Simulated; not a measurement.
What PBE and r²SCAN cost for LaPd2Ga3

The system is a crystal of composition LaPd2Ga3. A run at the r²SCAN level (6 atoms, 8×8×8 k mesh) finished in 56 s, on 1 thread of an AMD EPYC 9R45 (Zen 5).

Cell: 6 atoms, space group Amm2, edges of 4.412, 5.469 and 5.469 Å, angles of 60.2°, 90° and 90°, 19.08 Å³ per atom. Single points with forces and stress, run with an electronic-structure code. Settings: an 8×8×8 k mesh; no spin polarisation. Hardware for each run: 1 thread of an AMD EPYC 9R45 (Zen 5).

Method  Basis        Gap (eV)  Pressure (GPa)  Largest force (eV/Å)  Wall time  Notes
PBE     PAW, 420 eV  none      0.0             0.003                 2.0 min    also bands on a path, DOS, Bader charges and populations
r²SCAN  PAW, 500 eV  none      −2.7            0.069                 56 s

No cost ratio is given, since the runs differ in settings.

The r²SCAN run was launched with:
    dft run input.yaml --threads 1 --pin off --max-ram 2560MiB --backend cpu --events-out ev --progress --plain --runs-dir out

Each time is the wall time of a single run on a shared host, where other jobs can slow it. The program was a development build of December 2026, and later builds may differ in speed. Results belong to these settings; their convergence is not shown here.
